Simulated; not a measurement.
# What HF and r²SCAN cost for C3H5FN2Si

C3H5FN2Si (SMILES Fc1cc([SiH3])n[nH]1) has 12 atoms, and is taken here as neutral and with spin multiplicity 1. A run at the r²SCAN-D4/def2-SVP level (127 basis functions) needed 5.1 s, on 2 threads of an AMD EPYC (Zen 3). Every run below took under ten seconds.

Neighbour distances include: Si–C 1.88 Å, C–F 1.33 Å, N–N 1.33 Å, C–N 1.32 to 1.35 Å. Single points, computed with an electronic-structure code. Hardware for each run: 2 threads of an AMD EPYC (Zen 3).
- r²SCAN-D4 (def2-SVP, 127 functions; no search from other starts): 5.1 s; energy −615.59808 hartree, HOMO–LUMO gap 5.62 eV
- HF (STO-3G, 44 functions): 0.76 s; energy −606.21769 hartree

No ratio is drawn from the two times, since the runs differ in settings.

The r²SCAN-D4/def2-SVP run was launched with `dft run input.yaml --threads 2 --pin off --max-ram 5220MiB --events-out events.jsonl --progress --plain --runs-dir runs`.

Each time is the wall time of a single run on a host shared with other jobs, which makes it rough. The times of the program are those of a development build of December 2026. Unless noted, its times include a search for a lower state from other starts. Results belong to these settings; their convergence is not shown here.
